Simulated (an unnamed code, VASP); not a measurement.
# What r²SCAN cost for SiS

The system is a crystal of composition SiS. A relaxation of cell and atoms at the r²SCAN level (2 atoms, 8×8×8 k mesh) needed 9.6 s in the unnamed code, on 1 thread of an Arm Neoverse V2.

Starting cell: 2 atoms, space group Fm-3m, edges of 3.109 Å, angles of 60°, 10.63 Å³ per atom. Relaxation of cell and atoms, computed with the unnamed code. Settings: plane waves to 500 eV with PAW; an 8×8×8 k mesh; no spin polarisation. r²SCAN took 9.6 s on 1 thread of an Arm Neoverse V2. Result: relaxed volume 17.44 Å³/atom, gap 0.17 eV.

Another cell: 2 atoms, space group Fm-3m, edges of 3.677 Å, angles of 60°, 17.58 Å³ per atom. Single point, run with VASP 6.6.1. Settings: plane waves to 520 eV with PAW (S, Si); a 12×12×12 k mesh; no spin polarisation; PBE. Result: gap 0.34 eV, pressure 0.0 GPa.

A busy host probably lengthened the run of PBE.

The r²SCAN run was launched with `dft run input.yaml --threads 1 --pin off --max-ram 2560MiB --backend cpu --events-out ev --progress --plain --runs-dir out`.

Each time is the wall time of a single run on a host shared with other jobs, which makes it rough. The unnamed code was a development build of December 2026, and later builds may differ in speed. Gaps are read on the k mesh, which can miss the band edges. The results hold for the settings shown, and need not be converged.
